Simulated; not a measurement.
# The cost of calculations on Ru3Al

Ru3Al has 4 atoms, and is taken here as neutral and with spin multiplicity 6, which need not be its ground state. A run at the B2PLYP/def2-TZVP level (157 basis functions) finished in 77 s, on 4 threads of an Arm Neoverse V1, building on an earlier run. Every run below took under five minutes.

Neighbour distances: Ru–Ru 2.33 to 2.53 Å, Ru–Al 2.45 to 2.52 Å. Single points, computed with an electronic-structure code. Settings: def2-TZVP (157 functions); unrestricted; no search from other starts; core potential; started from an earlier run. Each run used 4 threads of an Arm Neoverse V1.

| Method | Energy (hartree) | Wall time | Notes |
| --- | --- | --- | --- |
| PBE-D4 | −527.10795 | 8.5 s |  |
| r²SCAN-D4 | −527.21989 | 21 s |  |
| PBE0-D4 | −526.93432 | 21 s |  |
| r²SCAN0-D4 | −527.00219 | 47 s |  |
| ωB97M-V | −526.74564 | 2.2 min |  |
| B2PLYP | −526.59290 | 77 s | 5 frozen orbitals |

No ratio to PBE-D4 is drawn for the higher levels, because of a start from an earlier run. ⟨S²⟩ of the unrestricted determinant reaches 9.61, against 8.75 for a pure spin state.

The B2PLYP run was launched with `dft run in.yaml --threads 4 --pin off --events-out ev --progress --plain --max-ram 3916MiB`.

Times are wall-clock times, each measured once on a shared host, where other jobs can slow it. The program was a development build of December 2026, and later builds may differ in speed. The results hold for the settings shown, and need not be converged.
